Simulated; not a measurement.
# C4H2F3NSe: results and run times by method

C4H2F3NSe (SMILES FC(F)(F)c1c[se]cn1) has 11 atoms, and is taken here as neutral and with spin multiplicity 3, which need not be its ground state. A run at the PBE0/def2-SVPD level (226 basis functions) took 18 s, on 4 threads of an Arm Neoverse V2. Every run below took under a minute.

Neighbour distances include: C–Se 1.85 to 1.89 Å, C–F 1.34 to 1.35 Å, C–N 1.29 to 1.37 Å, C–C 1.37 to 1.50 Å. Single point, run with an electronic-structure code. Settings: def2-SVPD (226 functions); unrestricted. PBE0 took 18 s on 4 threads of an Arm Neoverse V2. Result: energy −2907.87827 hartree.

Another geometry was used too. Neighbour distances include: C–Se 1.84 to 1.88 Å, C–F 1.33 to 1.35 Å, C–N 1.28 to 1.35 Å, C–C 1.37 to 1.50 Å. Single point, run with an electronic-structure code. Settings: def2-SVP (154 functions); unrestricted; no search from other starts. r²SCAN-D4 took 4.2 s on 4 threads of an Arm Neoverse V2. Result: energy −2908.40922 hartree.

The PBE0/def2-SVPD run was launched with `dft run input.yaml --threads 4 --pin off --max-ram 7830MiB --events-out events.jsonl --progress --plain --runs-dir runs`.

Times are wall-clock times, each measured once on a host shared with other jobs, which makes it rough. The program was a development build of December 2026, and later builds may differ in speed. Unless noted, its times include a search for a lower state from other starts. The results hold for the settings shown, and need not be converged.
